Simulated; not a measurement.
# VGe3: results and run times by method

The system is a crystal of composition VGe3. A relaxation of cell and atoms at the r²SCAN level (8 atoms, 4×4×4 k mesh) took 35 s, on 2 threads of an AMD EPYC 9R45 (Zen 5). Every run below took under five minutes.

Starting cell: 8 atoms, space group Pm-3n, edges of 4.768 Å, angles of 90°, 13.55 Å³ per atom. Relaxations of cell and atoms, computed with an electronic-structure code. Further output: populations. Settings: a 4×4×4 k mesh; spin-polarised.

| Method | Basis | Relaxed volume (Å³/atom) | Gap (eV) | Net moment (μB) | Wall time | Hardware |
| --- | --- | --- | --- | --- | --- | --- |
| PBE | PAW, 420 eV | 16.45 | none | 2.98 | 73 s | 1 thread, Intel Xeon Platinum 8259CL (Cascade Lake) |
| r²SCAN | PAW, 500 eV | 16.18 | none | 3.37 | 35 s | 2 threads, AMD EPYC 9R45 (Zen 5) |

No ratio is drawn from the two times, since the runs differ in hardware and settings.

The r²SCAN run was launched with `dft run input.yaml --threads 2 --pin off --max-ram 5120MiB --backend cpu --events-out ev --progress --plain --runs-dir out`.

Each time is the wall time of a single run on a shared host, where other jobs can slow it. The program was a development build of December 2026, and later builds may differ in speed. With spin, its times can include a search for a lower state. Some runs may not have reached the lowest state. Results belong to these settings; their convergence is not shown here.
